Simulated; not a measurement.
# How long does CCSD(T) take for CH3LiN?

CH3LiN has 6 atoms, and is taken here as neutral and with spin multiplicity 2. A run at the CCSD(T)/def2-TZVPP level (123 basis functions) finished in 22 s, on 2 threads of an Arm Neoverse V2. Every run below took under a minute.

Neighbour distances: C–N 1.24 Å, Li–N 1.81 Å, C–H 1.10 Å, Li–H 1.67 Å. Single points, computed with an electronic-structure code. Settings: def2-TZVPP (123 functions); unrestricted. Hardware for each run: 2 threads of an Arm Neoverse V2.
- PBE-D4: 1.4 s; energy −101.99055 hartree
- r²SCAN-D4: 3.0 s; energy −102.06891 hartree
- B3LYP-D4: 1.6 s; energy −102.14909 hartree
- PBE0-D4: 1.7 s; energy −101.99178 hartree
- ωB97M-V: 6.0 s; energy −102.06986 hartree
- CCSD(T) (2 frozen orbitals): 22 s; energy −101.90607 hartree, correlation energy −0.44274 hartree

No ratio to PBE-D4 is drawn for the higher levels, because of different settings or searches for a lower state. ⟨S²⟩ of the unrestricted determinant reaches 0.92, against 0.75 for a pure spin state. The T1 diagnostic reaches 0.056, so coupled cluster is less dependable here than usual.

The CCSD(T) run was launched with `dft run in.yaml --threads 2 --pin off --events-out ev --progress --plain --max-ram 4352MiB`.

Each time is the wall time of a single run on a shared host, where other jobs can slow it. The program was a development build of December 2026, and later builds may differ in speed. Unless noted, its times include a search for a lower state from other starts. The results hold for the settings shown, and need not be converged.
